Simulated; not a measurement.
How long does CCSD(T) take for Al2NH3?

Al2NH3 has 6 atoms, and is taken here as neutral and with spin multiplicity 1. A run at the CCSD(T)/def2-TZVPP level (157 basis functions) took 12 s, on 2 threads of an Intel Xeon Platinum 8259CL (Cascade Lake). Every run below took under a minute.

Neighbour distances: Al–N 1.81 Å, N–H 1.02 Å, H–H 0.75 Å. No bond of normal length joins Al2NH and H2, which come within 3.18 Å. Single points, computed with an electronic-structure code. Settings: def2-TZVPP (157 functions). Hardware for each run: 2 threads of an Intel Xeon Platinum 8259CL (Cascade Lake).

Method     Energy (hartree)  Correlation energy (hartree)  HOMO–LUMO gap (eV)  Wall time  Notes
PBE-D4     −541.10851        –                             –                   1.8 s
r²SCAN-D4  −541.35099        –                             –                   2.8 s
B3LYP-D4   −541.50910        –                             –                   2.2 s
PBE0-D4    −541.15096        –                             4.22                2.4 s
ωB97M-V    −541.39535        –                             –                   7.5 s
CCSD(T)    −540.46838        −0.40087                      –                   12 s       11 frozen orbitals

On like hardware and at like settings, r²SCAN-D4 took about 1.6 times as long as PBE-D4, ωB97M-V about 4.1 times and CCSD(T) about 6.4 times.

The CCSD(T) run was launched with:
    dft run in.yaml --threads 2 --pin off --events-out ev --progress --plain --max-ram 4352MiB

Times are wall-clock times, each measured once on a host shared with other jobs, which makes it rough. The program was a development build of December 2026, and later builds may differ in speed. Unless noted, its times include a search for a lower state from other starts. Results belong to these settings; their convergence is not shown here.
